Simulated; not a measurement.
# BNO at 8 levels of theory: results, times and hardware

BNO has 3 atoms, and is taken here as neutral and with spin multiplicity 1. A run at the RPA@PBE/cc-pVTZ level (90 basis functions) finished in 40 s, on 1 thread of an AMD EPYC 7R13 (Zen 3). Every run below took under five minutes.

Neighbour distances: N–O 1.24 Å, B–O 1.35 Å. Single points, computed with an electronic-structure code. Settings: cc-pVTZ (90 functions); unrestricted. Each one ran with 1 thread of an AMD EPYC 7R13 (Zen 3).

| Method | Energy (hartree) | Correlation energy (hartree) | Dipole (D) | Wall time | Notes |
| --- | --- | --- | --- | --- | --- |
| PBE | −154.49253 | – | – | 15 s |  |
| r²SCAN | −154.58855 | – | 1.22 | 55 s | also forces |
| HF | −153.88143 | – | – | 7.0 s |  |
| B3LYP | −154.67188 | – | – | 13 s |  |
| HSE06 | −154.48129 | – | – | 15 s |  |
| ωB97M-V | −154.62201 | – | 0.80 | 1.7 min | also forces |
| B2PLYP | −154.55395 | – | – | 62 s | 3 frozen orbitals |
| RPA@PBE | −154.58373 | −0.75004 | – | 40 s | 3 frozen orbitals |

No ratio to PBE is drawn for the higher levels, because of different settings or searches for a lower state. ⟨S²⟩ of the unrestricted determinant reaches 1.03, against 0.00 for a pure spin state.

The RPA@PBE run was launched with `dft run in.yaml --threads 1 --pin off --events-out ev --progress --plain --max-ram 2816MiB --backend cpu`.

Each time is the wall time of a single run on a host shared with other jobs, which makes it rough. The times of the program are those of a development build of December 2026. Unless noted, its times include a search for a lower state from other starts. The results hold for the settings shown, and need not be converged.
